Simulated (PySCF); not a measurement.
# What CAM-B3LYP and PBE0 cost for CClNaOS

CClNaOS has 5 atoms, and is taken here as neutral and with spin multiplicity 1. An NMR calculation at the PBE0/pcSseg-2 level (186 basis functions) took 23 s in PySCF, on 1 thread of an Arm Neoverse V1.

Neighbour distances: Na–Cl 2.40 Å, C–S 1.55 Å, Na–O 2.34 Å, C–O 1.17 Å. TDDFT calculation with polarisability, computed with PySCF 2.14.0 (with in-house routines). Settings: def2-SVPD (115 functions); density fitting. CAM-B3LYP (6 singlets and 2 triplets) took 11 s on 1 thread of an Arm Neoverse V1. Result: lowest singlet excitation 4.55 eV, HOMO–LUMO gap 6.30 eV.

The geometry is the same as above. NMR calculation with field gradients and a triplet excitation, run with PySCF 2.14.0 (with in-house routines). Settings: pcSseg-2 (186 functions); density fitting. PBE0 took 23 s on 1 thread of an Arm Neoverse V1. Result: mean C shielding 19.4 ppm, HOMO–LUMO gap 3.87 eV.

Times are wall-clock times, each measured once on a host shared with other jobs, which makes it rough. Results belong to these settings; their convergence is not shown here.
